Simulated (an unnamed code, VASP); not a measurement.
The cost of calculations on Na4Al3Ge3O12Cl

The system is a periodic cell of composition Na4Al3Ge3O12Cl. A run at the r²SCAN level (46 atoms, 3×3×3 k mesh) needed 4.9 min in VASP, on one NVIDIA H100 GPU and 4 MPI ranks on an AMD EPYC 7R13 (Zen 3).

Cell: 46 atoms, space group P-43n, edges of 9.044 Å, angles of 90°, 16.08 Å³ per atom. Single point with forces, stress and field gradients, computed with VASP 6.6.1. Settings: plane waves to 580 eV with PAW (Al, Cl, Ge_d, Na_pv, O); a 3×3×3 k mesh; no spin polarisation. r²SCAN took 4.9 min on one NVIDIA H100 GPU and 4 MPI ranks on an AMD EPYC 7R13 (Zen 3). Result: gap 4.75 eV, pressure −2.0 GPa, largest force 0.333 eV/Å.

The time of r²SCAN includes a first step with PBE, which took 1.9 min. A busy host probably lengthened the run of r²SCAN.

Starting cell: 46 atoms, space group P-43n, edges of 9.044 Å, angles of 90°, 16.08 Å³ per atom. Relaxation of the atoms, run with the unnamed code. Further output: populations and field gradients. Settings: plane waves to 420 eV with PAW; a 3×3×3 k mesh; no spin polarisation; PBE. Result: gap 4.18 eV.

Each step of the r²SCAN run was launched with:
    mpirun -np 4 vasp_std > vasp.out

Each time is the wall time of a single run on a shared host, where other jobs can slow it. Other jobs may have used the GPU too. Gaps are read on the k mesh, which can miss the band edges. The results hold for the settings shown, and need not be converged.
